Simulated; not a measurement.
# What PBE and PBE0 cost for C2Ge3

C2Ge3 has 5 atoms, and is taken here with a charge of −1 and with spin multiplicity 2. A run at the PBE0-D4/def2-TZVPD level (236 basis functions) finished in 21 s, on 4 threads of an Intel Xeon at 2.7 GHz. Every run below took under a minute.

Neighbour distances: Ge–Ge 2.64 to 2.95 Å, Ge–C 1.83 to 2.14 Å, C–C 1.36 Å. Single points, computed with an electronic-structure code. Settings: def2-TZVPD (236 functions); unrestricted; no search from other starts. Each one ran with 4 threads of an Intel Xeon at 2.7 GHz.

| Method | Energy (hartree) | Wall time | Notes |
| --- | --- | --- | --- |
| PBE-D4 | −6306.20940 | 7.5 s | started from an earlier run |
| r²SCAN-D4 | −6307.15524 | 15 s | started from an earlier run |
| PBE0-D4 | −6306.34736 | 21 s |  |

No ratio to PBE-D4 is drawn for r²SCAN-D4 or PBE0-D4, because of different settings or a start from an earlier run. The highest filled level lies above zero in at least one run, where the extra charge is then held only by the finite basis.

The PBE0-D4 run was launched with `dft run in.yaml --threads 4 --pin off --events-out ev --progress --plain --max-ram 8704MiB`.

Times are wall-clock times, each measured once on a shared host, where other jobs can slow it. The times of the program are those of a development build of December 2026. The results hold for the settings shown, and need not be converged.
